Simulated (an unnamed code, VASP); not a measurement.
# Ga32P33: PBEsol and HSE06

The system is a supercell of composition Ga32P33 with a charge of −3 per cell. A run at the HSE06 level (65 atoms, 1×1×1 shifted k mesh) finished in 38 s in the unnamed code, on one NVIDIA GB300 GPU and 8 threads of an Arm Neoverse V2.

Cell: 65 atoms, edges of 10.877 Å, angles of 90°, 19.80 Å³ per atom. Single point with forces, populations and analysis of states, run with the unnamed code. Settings: plane waves to 420 eV with PAW; a 1×1×1 shifted k mesh; no spin polarisation; symmetry off. HSE06 took 38 s on one NVIDIA GB300 GPU and 8 threads of an Arm Neoverse V2. Result: largest force 0.285 eV/Å.

At one k point in this cell, the results of HSE06 may be off.

The cell is the same as above. Single point with forces, stress and fields on a grid, run with VASP 6.6.1. Settings: plane waves to 400 eV with PAW (Ga_d, P); a 1×1×1 shifted k mesh; no spin polarisation; symmetry off; PBEsol with 1 MPI rank on an AMD EPYC 7R13 (Zen 3). Result: no gap, largest force 0.620 eV/Å.

The forces show that the atoms are well away from equilibrium.

The HSE06 run was launched with `dft run in.yaml --threads 8 --pin off --max-ram 118750MiB --runs-dir r --events-out ev --progress --plain --backend cuda --devices 0,`.

Each time is the wall time of a single run on a shared host, where other jobs can slow it. Other jobs may have used the GPU too. The times of the unnamed code are those of a development build of December 2026. The 1×1×1 mesh is coarse, and a denser one would cost more. The results hold for the settings shown, and need not be converged.
